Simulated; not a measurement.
# How long does r²SCAN take for CHBF?

CHBF (SMILES B=[C+]F) has 4 atoms, and is taken here with a charge of +1 and with spin multiplicity 1. A run at the r²SCAN-D4/def2-SVP level (47 basis functions) took 6.6 s, on 1 thread of an Intel Xeon at 2.5 GHz (Skylake/Cascade Lake). Every run below took under ten seconds.

Neighbour distances: C–F 1.23 Å, B–C 1.40 Å, B–H 1.16 Å. Single points, computed with an electronic-structure code. Hardware for each run: 1 thread of an Intel Xeon at 2.5 GHz (Skylake/Cascade Lake).
- r²SCAN-D4 (def2-SVP, 47 functions; no search from other starts): 6.6 s; energy −162.64588 hartree
- HF (STO-3G, 16 functions): 0.58 s; energy −159.95553 hartree

No cost ratio is given, since the runs differ in settings.

The r²SCAN-D4/def2-SVP run was launched with `dft run input.yaml --threads 1 --pin off --max-ram 2610MiB --events-out events.jsonl --progress --plain --runs-dir runs`.

Times are wall-clock times, each measured once on a shared host, where other jobs can slow it. The program was a development build of December 2026, and later builds may differ in speed. Unless noted, its times include a search for a lower state from other starts. The results hold for the settings shown, and need not be converged.
